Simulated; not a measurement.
# PNH3SeF: results and run times by method

PNH3SeF has 7 atoms, and is taken here as neutral and with spin multiplicity 1. A run at the r²SCAN-D4/def2-SVP level (93 basis functions) finished in 2.5 s, on 2 threads of an Arm Neoverse V1. Every run below took under ten seconds.

Neighbour distances: P–F 1.67 Å, P–N 1.67 Å, P–H 1.41 Å, N–H 1.01 Å. No bond of normal length joins PNH3F and Se, which come within 2.95 Å. Single points, computed with an electronic-structure code. Each one ran with 2 threads of an Arm Neoverse V1.

| Method | Basis | Energy (hartree) | Wall time | Notes |
| --- | --- | --- | --- | --- |
| r²SCAN-D4 | def2-SVP (93 functions) | −2898.58030 | 2.5 s | no search from other starts |
| HF | STO-3G (40 functions) | −2863.85953 | 0.64 s |  |

No ratio is drawn from the two times, since the runs differ in settings.

The r²SCAN-D4/def2-SVP run was launched with `dft run input.yaml --threads 2 --pin off --max-ram 4350MiB --events-out events.jsonl --progress --plain --runs-dir runs`.

Each time is the wall time of a single run on a host shared with other jobs, which makes it rough. The times of the program are those of a development build of December 2026. Unless noted, its times include a search for a lower state from other starts. The results hold for the settings shown, and need not be converged.
